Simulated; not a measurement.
C2H4FNSi: results and run times by method

C2H4FNSi (SMILES F[SiH]1C=NC1) has 9 atoms, and is taken here as neutral and with spin multiplicity 1. A run at the CCSD(T)/def2-TZVPP level (222 basis functions) finished in 2.7 min, on 2 threads of an Arm Neoverse V1. Every run below took under five minutes.

Neighbour distances include: Si–F 1.60 Å, Si–C 1.86 to 1.88 Å, C–N 1.29 to 1.49 Å, Si–H 1.49 Å. Single points, computed with an electronic-structure code. Each run used 2 threads of an Arm Neoverse V1.

Method     Basis                       Energy (hartree)  Correlation energy (hartree)  HOMO–LUMO gap (eV)  Dipole (D)  Wall time  Notes
LDA        def2-TZVPP (222 functions)  −519.86339        –                             3.37                –           1.8 s
BLYP-D4    def2-TZVPP (222 functions)  −522.78194        –                             3.54                –           3.0 s
B97M-V     def2-TZVPP (222 functions)  −522.70832        –                             4.14                –           15 s
r²SCAN-D4  def2-TZVPP (222 functions)  −522.68172        –                             3.93                0.69        7.5 s      also forces
BHLYP-D4   def2-TZVPP (222 functions)  −522.71566        –                             8.47                –           4.4 s
HSE06-D4   def2-TZVPP (222 functions)  −522.43685        –                             5.17                –           4.4 s
PBE0-D4    def2-TZVPP (222 functions)  −522.45492        –                             5.96                –           4.0 s
B2PLYP     def2-TZVPP (222 functions)  −522.54228        –                             –                   –           8.5 s      9 frozen orbitals
MP2        def2-QZVPP (418 functions)  −521.97732        −0.95143                      –                   –           34 s       9 frozen orbitals
RPA@PBE    def2-TZVPP (222 functions)  −522.35471        −1.40957                      –                   –           7.0 s      9 frozen orbitals
CCSD(T)    def2-TZVPP (222 functions)  −521.95425        −0.94828                      –                   –           2.7 min    9 frozen orbitals

At the same numerical settings on the same kind of machine, B2PLYP/def2-TZVPP took about 4.7 times as long as LDA/def2-TZVPP, RPA@PBE/def2-TZVPP about 3.9 times and CCSD(T)/def2-TZVPP about 88 times. No ratio to LDA/def2-TZVPP is drawn for r²SCAN-D4/def2-TZVPP or MP2/def2-QZVPP, since the runs differ in settings.

The CCSD(T)/def2-TZVPP run was launched with:
    dft run in.yaml --threads 2 --pin off --events-out ev --progress --plain --max-ram 4352MiB

Each time is the wall time of a single run on a shared host, where other jobs can slow it. The times of the program are those of a development build of December 2026. Unless noted, its times include a search for a lower state from other starts. Results belong to these settings; their convergence is not shown here.
